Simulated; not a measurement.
# Si20C20H2S at 4 levels of theory: results, times and hardware

The system is a slab of composition Si20C20H2S. A run at the HSE06-D3(BJ) level (43 atoms, 3×2×1 k mesh) needed 3.7 min, on 4 threads of an Intel Xeon 6975P-C (Granite Rapids). Every run below took under five minutes.

Cell: 43 atoms, edges of 6.166, 8.720 and 21.666 Å, angles of 90°. Single points, computed with an electronic-structure code. Settings: a 3×2×1 k mesh; no spin polarisation. Each one ran with 4 threads of an Intel Xeon 6975P-C (Granite Rapids).

| Method | Basis | Gap (eV) | Largest force (eV/Å) | Wall time | Notes |
| --- | --- | --- | --- | --- | --- |
| PBE | PAW, 420 eV | 0.02 | 3.360 | 12 s | also forces |
| PBEsol | PAW, 420 eV | 0.02 | 3.424 | 11 s | also forces |
| r²SCAN | PAW, 500 eV | 0.11 | 3.828 | 26 s | also forces |
| HSE06-D3(BJ) | PAW, 420 eV | 0.58 | – | 3.7 min |  |

No ratio to PBE is drawn for r²SCAN or HSE06-D3(BJ), since the runs differ in settings. The gap is 0.56 eV wider with HSE06-D3(BJ) than with PBE. The forces show that the atoms are well away from equilibrium.

The HSE06-D3(BJ) run was launched with `dft run input.yaml --threads 4 --pin off --max-ram 8192MiB --backend cpu --events-out ev --progress --plain --runs-dir out`.

Each time is the wall time of a single run on a host shared with other jobs, which makes it rough. The times of the program are those of a development build of December 2026. Gaps lie between the cell's highest filled and lowest empty level on the k mesh. Results belong to these settings; their convergence is not shown here.
